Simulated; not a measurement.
# How long does CCSD(T) take for C4H10SSe?

C4H10SSe (SMILES CCC(S)C[SeH]) has 16 atoms, and is taken here as neutral and with spin multiplicity 1. A run at the CCSD(T)/def2-SVP level (156 basis functions) finished in 41 s, on 4 threads of an Arm Neoverse V2. Every run below took under a minute.

Neighbour distances include: C–Se 1.98 Å, C–S 1.86 Å, C–C 1.53 Å, Se–H 1.49 Å. Single points, computed with an electronic-structure code. Hardware for each run: 4 threads of an Arm Neoverse V2.

| Method | Basis | Energy (hartree) | Correlation energy (hartree) | Wall time | Notes |
| --- | --- | --- | --- | --- | --- |
| MP2 | def2-TZVPP (354 functions) | −2955.89128 | −1.16284 | 11 s | 18 frozen orbitals |
| CCSD(T) | def2-SVP (156 functions) | −2955.17915 | −1.05595 | 41 s | 18 frozen orbitals |

No ratio is drawn from the two times, since the runs differ in settings.

Another geometry was used too. Neighbour distances include: C–Se 1.97 Å, C–S 1.85 Å, C–C 1.52 Å, Se–H 1.45 Å. Single point, run with an electronic-structure code. Settings: def2-SVP (156 functions); no search from other starts. r²SCAN-D4 took 2.0 s on 4 threads of an Arm Neoverse V2. Result: energy −2957.52433 hartree.

The CCSD(T)/def2-SVP run was launched with `dft run input.yaml --threads 4 --pin off --max-ram 7830MiB --events-out events.jsonl --progress --plain --runs-dir runs`.

Each time is the wall time of a single run on a host shared with other jobs, which makes it rough. The program was a development build of December 2026, and later builds may differ in speed. Unless noted, its times include a search for a lower state from other starts. The results hold for the settings shown, and need not be converged.
